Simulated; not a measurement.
The cost of calculations on ZrPb

The system is a crystal of composition ZrPb. A relaxation of cell and atoms at the r²SCAN level (4 atoms, 6×6×4 k mesh) finished in 2.1 min, on 1 thread of an Arm Neoverse N1.

Starting cell: 4 atoms, space group P6_3/mmc, edges of 4.341, 4.341 and 6.202 Å, angles of 90°, 90° and 120°, 25.30 Å³ per atom. Relaxations of cell and atoms, computed with an electronic-structure code. Settings: a 6×6×4 k mesh; no spin polarisation.

Method  Basis        Relaxed volume (Å³/atom)  Gap (eV)  Wall time  Hardware
PBE     PAW, 420 eV  27.17                     none      29 s       1 thread, Arm Neoverse V1
r²SCAN  PAW, 500 eV  26.92                     none      2.1 min    1 thread, Arm Neoverse N1

No cost ratio is given, since the runs differ in hardware and settings.

The r²SCAN run was launched with:
    dft run input.yaml --threads 1 --pin off --max-ram 3072MiB --backend cpu --events-out ev --progress --plain --runs-dir out

Times are wall-clock times, each measured once on a host shared with other jobs, which makes it rough. The program was a development build of December 2026, and later builds may differ in speed. Results belong to these settings; their convergence is not shown here.
